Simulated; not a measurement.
Timings for C2H6ClLiSi: r²SCAN, CCSD(T) and more

C2H6ClLiSi has 11 atoms, and is taken here as neutral and with spin multiplicity 1. A run at the CCSD(T)/def2-SVP level (103 basis functions) needed 6.6 s, on 2 threads of an Arm Neoverse V1. Every run below took under ten seconds.

Neighbour distances include: Si–Cl 2.32 Å, Si–C 1.79 to 1.88 Å, Li–Cl 2.25 Å, Li–Si 2.67 Å. Single points, run with an electronic-structure code. Each one ran with 2 threads of an Arm Neoverse V1.

Method   Basis                       Energy (hartree)  Correlation energy (hartree)  HOMO–LUMO gap (eV)  Dipole (D)  Wall time  Notes
PBE0     def2-TZVPD (234 functions)  −836.77503        –                             5.13                2.50        9.3 s      also forces
MP2      def2-TZVPP (249 functions)  −835.95219        −0.71579                      –                   –           5.4 s      12 frozen orbitals
CCSD(T)  def2-SVP (103 functions)    −835.48394        −0.60013                      –                   –           6.6 s      12 frozen orbitals

No ratio to PBE0/def2-TZVPD is drawn for MP2/def2-TZVPP or CCSD(T)/def2-SVP, since the runs differ in settings.

Another geometry was used too. Neighbour distances include: Si–Cl 2.16 Å, Si–C 1.84 to 1.89 Å, Li–Cl 2.27 Å, Li–Si 2.72 Å. Single point, computed with an electronic-structure code. Settings: def2-SVP (103 functions); no search from other starts. r²SCAN-D4 took 2.3 s on 2 threads of an Arm Neoverse V1. Result: energy −836.69694 hartree.

The CCSD(T)/def2-SVP run was launched with:
    dft run input.yaml --threads 2 --pin off --max-ram 4350MiB --events-out events.jsonl --progress --plain --runs-dir runs

Times are wall-clock times, each measured once on a host shared with other jobs, which makes it rough. The times of the program are those of a development build of December 2026. Unless noted, its times include a search for a lower state from other starts. The results hold for the settings shown, and need not be converged.
